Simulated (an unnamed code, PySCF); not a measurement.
# The cost of calculations on Ge2H4OCl2

Ge2H4OCl2 (SMILES [OH][Ge]([Cl])([Cl])[GeH3]) has 9 atoms, and is taken here as neutral and with spin multiplicity 1. An NMR calculation at the PBE0/pcSseg-2 level (304 basis functions) took 56 s in PySCF, on 1 thread of an AMD EPYC 7R43 (Zen 3).

Neighbour distances include: Ge–Ge 2.41 Å, Ge–Cl 2.16 Å, Ge–O 1.76 Å, Ge–H 1.53 Å. NMR calculation with field gradients, computed with PySCF 2.14.0 (with in-house routines). Settings: pcSseg-2 (304 functions); density fitting. PBE0 took 56 s on 1 thread of an AMD EPYC 7R43 (Zen 3). Result: mean H shielding 27.67 ppm, HOMO–LUMO gap 7.51 eV.

Neighbour distances at the start include: Ge–Ge 2.40 Å, Ge–Cl 2.22 Å, Ge–O 1.77 Å, Ge–H 1.55 Å. Geometry optimisation, computed with the unnamed code. Settings: def2-SVP (134 functions); PBE-D4. Result: energy −5150.20407 hartree, dipole 1.38 D.

Times are wall-clock times, each measured once on a shared host, where other jobs can slow it. Results belong to these settings; their convergence is not shown here.
